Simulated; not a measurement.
# What PBE and MP2 cost for Al4O4Cl4

Al4O4Cl4 has 12 atoms, and is taken here as neutral and with spin multiplicity 1. A run at the MP2/def2-SVP level (200 basis functions) finished in 5.5 s, on 4 threads of an Arm Neoverse V1, building on an earlier run.

Neighbour distances: Al–Cl 2.08 Å, Al–Al 2.65 Å, Al–O 1.87 Å. Single points, computed with an electronic-structure code. Settings: no search from other starts. Each one ran with 4 threads of an Arm Neoverse V1.

| Method | Basis | Energy (hartree) | Correlation energy (hartree) | HOMO–LUMO gap (eV) | Wall time | Notes |
| --- | --- | --- | --- | --- | --- | --- |
| BLYP-D4 | def2-TZVP (420 functions) | −3112.49437 | – | 5.55 | 14 s | started from an earlier run |
| PBE-D4 | def2-TZVP (420 functions) | −3110.89949 | – | 5.56 | 16 s | started from an earlier run; also forces |
| r²SCAN-D4 | def2-TZVP (420 functions) | −3112.15616 | – | 6.38 | 28 s | started from an earlier run |
| HF | STO-3G (92 functions) | −3070.74583 | – | 16.54 | 0.95 s |  |
| PBE0-D4 | def2-TZVP (420 functions) | −3111.13435 | – | 7.93 | 34 s | started from an earlier run |
| r²SCAN0-D4 | def2-TZVP (420 functions) | −3112.07797 | – | 8.42 | 48 s | started from an earlier run |
| MP2 | def2-SVP (200 functions) | −3106.35602 | −1.48417 | – | 5.5 s | 44 frozen orbitals; started from an earlier run |

No ratio to PBE-D4/def2-TZVP is drawn for the higher levels, since the runs differ in settings.

The MP2/def2-SVP run was launched with `dft run in.yaml --threads 4 --pin off --events-out ev --progress --plain --max-ram 6963MiB`.

Times are wall-clock times, each measured once on a host shared with other jobs, which makes it rough. The times of the program are those of a development build of December 2026. Results belong to these settings; their convergence is not shown here.
